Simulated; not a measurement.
# B5NH7 at 8 levels of theory: results, times and hardware

B5NH7 has 13 atoms, and is taken here with a charge of −1 and with spin multiplicity 1. A run at the CCSD(T)/def2-SVPD level (176 basis functions) finished in 20 s, on 4 threads of an Intel Xeon at 2.6 GHz, building on an earlier run. Every run below took under a minute.

Neighbour distances: B–N 1.57 Å, B–B 1.65 to 1.86 Å, N–H 1.02 Å, B–H 1.21 to 1.22 Å. Single points, run with an electronic-structure code. Settings: no search from other starts. Each one ran with 4 threads of an Intel Xeon at 2.6 GHz.

| Method | Basis | Energy (hartree) | Correlation energy (hartree) | HOMO–LUMO gap (eV) | Wall time | Notes |
| --- | --- | --- | --- | --- | --- | --- |
| PBE-D4 | def2-TZVPD (285 functions) | −182.99096 | – | 0.59 | 3.1 s | started from an earlier run; also forces |
| r²SCAN-D4 | def2-TZVPD (285 functions) | −183.14238 | – | 1.27 | 4.1 s | started from an earlier run |
| HF | STO-3G (37 functions) | −179.43110 | – | 15.39 | 0.15 s |  |
| B3LYP-D4 | def2-TZVPD (285 functions) | −183.28376 | – | 1.60 | 3.2 s | started from an earlier run |
| HSE06-D4 | def2-TZVPD (285 functions) | −183.01077 | – | 1.39 | 3.5 s | started from an earlier run |
| PBE0-D4 | def2-TZVPD (285 functions) | −183.02476 | – | 2.08 | 3.3 s | started from an earlier run |
| MP2 | def2-TZVPD (285 functions) | −182.69346 | −0.79613 | – | 4.1 s | 6 frozen orbitals; started from an earlier run |
| CCSD(T) | def2-SVPD (176 functions) | −182.49036 | −0.77681 | – | 20 s | 6 frozen orbitals; started from an earlier run |

No ratio to PBE-D4/def2-TZVPD is drawn for the higher levels, since the runs differ in settings. The highest filled level lies above zero in at least one run, where the extra charge is then held only by the finite basis.

The CCSD(T)/def2-SVPD run was launched with `dft run in.yaml --threads 4 --pin off --events-out ev --progress --plain --max-ram 4787MiB`.

Each time is the wall time of a single run on a shared host, where other jobs can slow it. The times of the program are those of a development build of December 2026. Results belong to these settings; their convergence is not shown here.
